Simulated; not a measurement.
# What HF and r²SCAN cost for In2SiH4Cl

In2SiH4Cl has 8 atoms, and is taken here with a charge of +1 and with spin multiplicity 1. A run at the r²SCAN-D4/def2-SVP level (108 basis functions) took 1.7 s, on 2 threads of an Intel Xeon Platinum 8488C (Sapphire Rapids). Every run below took under ten seconds.

Neighbour distances: In–Cl 2.61 to 2.74 Å, In–Si 3.02 Å, Si–H 1.52 Å. No bond of normal length joins In2SiH2Cl, H and H, which come within 0.82 Å. Single points, run with an electronic-structure code. Each one ran with 2 threads of an Intel Xeon Platinum 8488C (Sapphire Rapids).

| Method | Basis | Energy (hartree) | HOMO–LUMO gap (eV) | Wall time | Notes |
| --- | --- | --- | --- | --- | --- |
| r²SCAN-D4 | def2-SVP (108 functions) | −1132.02202 | 3.20 | 1.7 s | no search from other starts; core potential |
| HF | STO-3G (76 functions) | −12108.11050 | – | 1.1 s |  |

No ratio is drawn from the two times, since the runs differ in settings.

The r²SCAN-D4/def2-SVP run was launched with `dft run input.yaml --threads 2 --pin off --max-ram 4350MiB --events-out events.jsonl --progress --plain --runs-dir runs`.

Times are wall-clock times, each measured once on a shared host, where other jobs can slow it. The program was a development build of December 2026, and later builds may differ in speed. Unless noted, its times include a search for a lower state from other starts. The results hold for the settings shown, and need not be converged.
